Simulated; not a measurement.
# Hf3TiO3: results and run times by method

The system is a crystal of composition Hf3TiO3. A run at the r²SCAN level (7 atoms, 12×12×4 k mesh) finished in 2.6 min, on 1 thread of an Intel Xeon at 2.5 GHz (Skylake/Cascade Lake).

Cell: 7 atoms, space group P3m1, edges of 3.106, 3.106 and 10.877 Å, angles of 90°, 90° and 120°, 12.98 Å³ per atom. Single points with forces and stress, run with an electronic-structure code. Settings: no spin polarisation. Each run used 1 thread of an Intel Xeon at 2.5 GHz (Skylake/Cascade Lake).

| Method | Basis | k mesh | Gap (eV) | Pressure (GPa) | Largest force (eV/Å) | Wall time |
| --- | --- | --- | --- | --- | --- | --- |
| PBE | PAW, 420 eV | 12×12×2 | 0.03 | 0.0 | 0.025 | 43 s |
| r²SCAN | PAW, 500 eV | 12×12×4 | 0.03 | −4.2 | 0.187 | 2.6 min |

No ratio is drawn from the two times, since the runs differ in settings.

The r²SCAN run was launched with `dft run input.yaml --threads 1 --pin off --max-ram 2560MiB --backend cpu --events-out ev --progress --plain --runs-dir out`.

Times are wall-clock times, each measured once on a host shared with other jobs, which makes it rough. The times of the program are those of a development build of December 2026. Gaps are read on the k mesh, which can miss the band edges. The results hold for the settings shown, and need not be converged.
